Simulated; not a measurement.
# How long does CCSD(T) take for C3H5B2NO?

C3H5B2NO (SMILES Bc1coc(B)n1) has 12 atoms, and is taken here as neutral and with spin multiplicity 1. A run at the CCSD(T)/def2-SVP level (123 basis functions) finished in 38 s, on 2 threads of an Intel Xeon at 2.5 GHz (Skylake/Cascade Lake). Every run below took under a minute.

Neighbour distances include: C–O 1.32 to 1.40 Å, C–N 1.31 to 1.39 Å, C–C 1.39 Å, B–C 1.53 to 1.54 Å. Single points, computed with an electronic-structure code. Each run used 2 threads of an Intel Xeon at 2.5 GHz (Skylake/Cascade Lake).
- MP2 (def2-TZVPP, 287 functions; 7 frozen orbitals): 27 s; energy −296.34560 hartree, correlation energy −1.08666 hartree
- CCSD(T) (def2-SVP, 123 functions; 7 frozen orbitals): 38 s; energy −295.88766 hartree, correlation energy −0.96552 hartree

No cost ratio is given, since the runs differ in settings.

Another geometry was used too. Neighbour distances include: C–O 1.32 to 1.38 Å, C–N 1.30 to 1.37 Å, C–C 1.39 Å, B–C 1.53 Å. Single point, computed with an electronic-structure code. Settings: def2-SVP (123 functions); no search from other starts. r²SCAN-D4 took 5.4 s on 2 threads of an Intel Xeon at 2.5 GHz (Skylake/Cascade Lake). Result: energy −296.55196 hartree, HOMO–LUMO gap 3.88 eV.

The CCSD(T)/def2-SVP run was launched with `dft run input.yaml --threads 2 --pin off --max-ram 5220MiB --events-out events.jsonl --progress --plain --runs-dir runs`.

Each time is the wall time of a single run on a host shared with other jobs, which makes it rough. The program was a development build of December 2026, and later builds may differ in speed. Unless noted, its times include a search for a lower state from other starts. The results hold for the settings shown, and need not be converged.
